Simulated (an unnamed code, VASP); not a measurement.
The cost of calculations on Os2Ge

The system is a crystal of composition Os2Ge. A run at the r²SCAN+SOC level (3 atoms, 7×7×7 k mesh) needed 2.6 min in the unnamed code, on 2 threads of an Arm Neoverse V1, building on an earlier run.

Starting cell: 3 atoms, space group Fm-3m, edges of 3.946 Å, angles of 60°, 14.48 Å³ per atom. Relaxation of cell and atoms, run with VASP 6.6.1. Settings: plane waves to 600 eV with PAW (Ge_d, Os); a 6×6×6 k mesh; no spin polarisation; PBE with 1 MPI rank on an Intel Xeon 6975P-C (Granite Rapids). Result: relaxed volume 16.22 Å³/atom, no gap.

Another cell: 3 atoms, space group Fm-3m, edges of 4.385 Å, angles of 60°, 19.88 Å³ per atom. Single point with forces, stress, bands on a path, DOS, Bader charges, populations and fields on a grid, computed with the unnamed code. Settings: plane waves to 500 eV with fully relativistic PAW; a 7×7×7 k mesh; noncollinear spin; started from an earlier run. r²SCAN+SOC took 2.6 min on 2 threads of an Arm Neoverse V1. Result: no gap, pressure −30.3 GPa.

The r²SCAN+SOC run was launched with:
    dft run input.yaml --threads 2 --pin off --max-ram 5120MiB --backend cpu --events-out ev --progress --plain --runs-dir out

Times are wall-clock times, each measured once on a host shared with other jobs, which makes it rough. The times of the unnamed code are those of a development build of December 2026. Results belong to these settings; their convergence is not shown here.
